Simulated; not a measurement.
# V6 at 2 levels of theory: results, times and hardware

The system is a slab of composition V6. A run at the r²SCAN level (6 atoms, 11×11×1 k mesh) took 2.3 min, on 4 threads of an Arm Neoverse V2.

Cell: 6 atoms, edges of 2.680, 2.680 and 25.941 Å, angles of 90°, 90° and 120°. Single points with forces, computed with an electronic-structure code. Settings: an 11×11×1 k mesh; spin-polarised. Each run used 4 threads of an Arm Neoverse V2.

| Method | Basis | Gap (eV) | Largest force (eV/Å) | Net moment (μB) | Wall time | Notes |
| --- | --- | --- | --- | --- | --- | --- |
| PBE | PAW, 420 eV | none | 0.114 | 1.58 | 59 s |  |
| r²SCAN | PAW, 500 eV | none | 0.061 | 0.00 | 2.3 min | also DOS and fields on a grid |

No cost ratio is given, since the runs differ in settings.

The r²SCAN run was launched with `dft run input.yaml --threads 4 --pin off --max-ram 11264MiB --backend cpu --events-out ev --progress --plain --runs-dir out`.

Each time is the wall time of a single run on a shared host, where other jobs can slow it. The program was a development build of December 2026, and later builds may differ in speed. With spin, its times can include a search for a lower state. Some runs may not have reached the lowest state. The results hold for the settings shown, and need not be converged.
